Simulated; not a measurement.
C4H7FO: results and run times by method

C4H7FO (SMILES FC1CCOC1) has 13 atoms, and is taken here as neutral and with spin multiplicity 1. A run at the CCSD(T)/def2-TZVPP level (284 basis functions) took 7.5 min, on 4 threads of an AMD EPYC 7R43 (Zen 3). Every run below took under ten minutes.

Neighbour distances: C–F 1.39 Å, C–O 1.42 Å, C–C 1.51 to 1.52 Å, C–H 1.09 to 1.10 Å. Single points, computed with an electronic-structure code. Each one ran with 4 threads of an AMD EPYC 7R43 (Zen 3).

Method     Basis                       Energy (hartree)  Correlation energy (hartree)  HOMO–LUMO gap (eV)  Dipole (D)  Wall time  Notes
LDA        def2-TZVPP (284 functions)  −329.19663        –                             6.15                –           4.1 s
BLYP-D4    def2-TZVPP (284 functions)  −331.73846        –                             6.10                –           4.7 s
B97M-V     def2-TZVPP (284 functions)  −331.76945        –                             6.86                –           14 s
r²SCAN-D4  def2-TZVPP (284 functions)  −331.65284        –                             7.24                1.71        8.5 s      also forces
BHLYP-D4   def2-TZVPP (284 functions)  −331.66151        –                             10.83               –           4.4 s
HSE06-D4   def2-TZVPP (284 functions)  −331.45182        –                             7.86                –           4.9 s
PBE0-D4    def2-TZVPP (284 functions)  −331.46916        –                             8.64                –           5.0 s
PBE-QIDH   def2-TZVPP (284 functions)  −331.41723        –                             –                   –           13 s       6 frozen orbitals
MP2        def2-QZVPP (552 functions)  −331.22156        −1.23959                      –                   –           47 s       6 frozen orbitals
RPA@PBE    def2-TZVPP (284 functions)  −331.73569        −1.83347                      –                   –           8.0 s      6 frozen orbitals
CCSD(T)    def2-TZVPP (284 functions)  −331.20329        −1.23606                      –                   –           7.5 min    6 frozen orbitals

On like hardware and at like settings, PBE-QIDH/def2-TZVPP took about 3.0 times as long as LDA/def2-TZVPP, RPA@PBE/def2-TZVPP about 1.9 times and CCSD(T)/def2-TZVPP about 110 times. No ratio to LDA/def2-TZVPP is drawn for r²SCAN-D4/def2-TZVPP or MP2/def2-QZVPP, since the runs differ in settings.

The CCSD(T)/def2-TZVPP run was launched with:
    dft run in.yaml --threads 4 --pin off --events-out ev --progress --plain --max-ram 10444MiB

Each time is the wall time of a single run on a shared host, where other jobs can slow it. The program was a development build of December 2026, and later builds may differ in speed. Unless noted, its times include a search for a lower state from other starts. Results belong to these settings; their convergence is not shown here.
